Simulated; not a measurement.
# What PBE and CCSD(T) cost for SiH2OF

SiH2OF has 5 atoms, and is taken here with a charge of +1 and with spin multiplicity 1. A run at the CCSD(T)/def2-TZVPP level (132 basis functions) needed 8.5 s, on 2 threads of an Arm Neoverse V2. Every run below took under ten seconds.

Neighbour distances: Si–F 1.53 Å, Si–O 1.49 Å. No bond of normal length joins SiOF, H and H, which come within 0.80 Å. Single points, run with an electronic-structure code. Settings: def2-TZVPP (132 functions). Hardware for each run: 2 threads of an Arm Neoverse V2.

| Method | Energy (hartree) | Correlation energy (hartree) | HOMO–LUMO gap (eV) | Wall time | Notes |
| --- | --- | --- | --- | --- | --- |
| PBE-D4 | −465.18905 | – | – | 0.85 s |  |
| r²SCAN-D4 | −465.40183 | – | – | 2.0 s |  |
| B3LYP-D4 | −465.52530 | – | – | 1.2 s |  |
| PBE0-D4 | −465.20023 | – | 6.50 | 1.1 s |  |
| ωB97M-V | −465.43447 | – | – | 3.9 s |  |
| CCSD(T) | −464.78302 | −0.64135 | – | 8.5 s | 7 frozen orbitals |

At the same numerical settings on the same kind of machine, ωB97M-V took about 2.0 times as long as r²SCAN-D4, and CCSD(T) about 4.4 times.

The CCSD(T) run was launched with `dft run in.yaml --threads 2 --pin off --events-out ev --progress --plain --max-ram 4352MiB`.

Each time is the wall time of a single run on a shared host, where other jobs can slow it. The program was a development build of December 2026, and later builds may differ in speed. Unless noted, its times include a search for a lower state from other starts. Results belong to these settings; their convergence is not shown here.
